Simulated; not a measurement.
# Timings for Ti2Cl2: PBE, PBE0 and more

Ti2Cl2 has 4 atoms, and is taken here with a charge of −1 and with spin multiplicity 2. A run at the PBE0-D4/def2-TZVPD level (188 basis functions) took 61 s, on 4 threads of an Arm Neoverse V1. Every run below took under five minutes.

Neighbour distances: Ti–Ti 2.11 Å, Ti–Cl 2.39 Å. Single points, run with an electronic-structure code. Settings: def2-TZVPD (188 functions); unrestricted; no search from other starts. Each one ran with 4 threads of an Arm Neoverse V1.
- PBE-D4 (started from an earlier run): 20 s; energy −2618.63882 hartree
- r²SCAN-D4 (started from an earlier run): 53 s; energy −2619.30829 hartree
- PBE0-D4: 61 s; energy −2618.70814 hartree

No ratio to PBE-D4 is drawn for r²SCAN-D4 or PBE0-D4, because of different settings or a start from an earlier run. The highest filled level lies above zero in at least one run, where the extra charge is then held only by the finite basis. ⟨S²⟩ of the unrestricted determinant reaches 2.26, against 0.75 for a pure spin state.

The PBE0-D4 run was launched with `dft run in.yaml --threads 4 --pin off --events-out ev --progress --plain --max-ram 4787MiB`.

Each time is the wall time of a single run on a host shared with other jobs, which makes it rough. The program was a development build of December 2026, and later builds may differ in speed. The results hold for the settings shown, and need not be converged.
